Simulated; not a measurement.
# What PBE and PBE0 cost for C16H24F6MnN2O4

C16H24F6MnN2O4 has 53 atoms, and is taken here with a charge of +1 and with spin multiplicity 5, which need not be its ground state. A run at the PBE0-D4/def2-TZVP level (1057 basis functions) finished in 29 s, on one NVIDIA H100 GPU and 4 threads of an AMD EPYC 7R13 (Zen 3). Every run below took under a minute.

Neighbour distances include: Mn–O 2.11 to 2.12 Å, Mn–N 2.31 to 2.32 Å, C–F 1.35 to 1.36 Å, C–O 1.27 to 1.28 Å. Single points, run with an electronic-structure code. Settings: def2-TZVP (1057 functions); unrestricted; no search from other starts; density fitting. Each one ran with one NVIDIA H100 GPU and 4 threads of an AMD EPYC 7R13 (Zen 3).
- PBE-D4 (started from an earlier run): 16 s; energy −2783.22916 hartree
- r²SCAN-D4 (started from an earlier run): 23 s; energy −2784.42314 hartree
- PBE0-D4: 29 s; energy −2783.27311 hartree

No ratio to PBE-D4 is drawn for r²SCAN-D4 or PBE0-D4, because of different settings or a start from an earlier run. ⟨S²⟩ of the unrestricted determinant reaches 6.29, against 6.00 for a pure spin state.

The PBE0-D4 run was launched with `dft run in.yaml --threads 4 --pin off --events-out ev --progress --plain --max-ram 46080MiB --backend cuda --devices 0, --max-vram 37GiB`.

Times are wall-clock times, each measured once on a shared host, where other jobs can slow it. Other jobs may have used the GPU too. The times of the program are those of a development build of December 2026. Results belong to these settings; their convergence is not shown here.
